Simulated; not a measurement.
# Timings for C2H8OSi2: PBE, CCSD(T) and more

C2H8OSi2 (SMILES OC=C[SiH2][SiH3]) has 13 atoms, and is taken here as neutral and with spin multiplicity 1. A run at the CCSD(T)/def2-TZVPP level (289 basis functions) finished in 2.2 min, on 4 threads of an Intel Xeon Platinum 8488C (Sapphire Rapids). Every run below took under five minutes.

Neighbour distances include: Si–Si 2.34 Å, Si–C 1.84 Å, C–O 1.35 Å, C–C 1.33 Å. Single points, computed with an electronic-structure code. Each run used 4 threads of an Intel Xeon Platinum 8488C (Sapphire Rapids).

| Method | Basis | Energy (hartree) | Correlation energy (hartree) | HOMO–LUMO gap (eV) | Dipole (D) | Wall time | Notes |
| --- | --- | --- | --- | --- | --- | --- | --- |
| PBE-D4 | def2-TZVPP (289 functions) | −734.80263 | – | 4.70 | 2.53 | 2.5 s | also forces |
| r²SCAN-D4 | def2-TZVPP (289 functions) | −735.14816 | – | 5.11 | 2.54 | 3.9 s | also forces |
| PBE0-D4 | def2-TZVPP (289 functions) | −734.87033 | – | 6.75 | – | 2.9 s |  |
| ωB97M-V | def2-TZVPP (289 functions) | −735.16742 | – | 10.80 | 2.47 | 9.0 s | also forces |
| ωB97X-V | def2-TZVPP (289 functions) | −735.14586 | – | 11.12 | – | 6.5 s |  |
| B2PLYP | def2-TZVPP (289 functions) | −734.91716 | – | – | – | 5.5 s | 13 frozen orbitals |
| MP2 | def2-QZVPP (551 functions) | −734.07577 | −0.87184 | – | – | 23 s | 13 frozen orbitals |
| CCSD(T) | def2-TZVPP (289 functions) | −734.08578 | −0.90693 | – | – | 2.2 min | 13 frozen orbitals |

On like hardware and at like settings, r²SCAN-D4/def2-TZVPP took about 1.6 times as long as PBE-D4/def2-TZVPP, and ωB97M-V/def2-TZVPP about 3.6 times. No ratio to PBE-D4/def2-TZVPP is drawn for the other higher levels, since the runs differ in settings.

The CCSD(T)/def2-TZVPP run was launched with `dft run in.yaml --threads 4 --pin off --events-out ev --progress --plain --max-ram 10444MiB`.

Each time is the wall time of a single run on a host shared with other jobs, which makes it rough. The program was a development build of December 2026, and later builds may differ in speed. Unless noted, its times include a search for a lower state from other starts. Results belong to these settings; their convergence is not shown here.
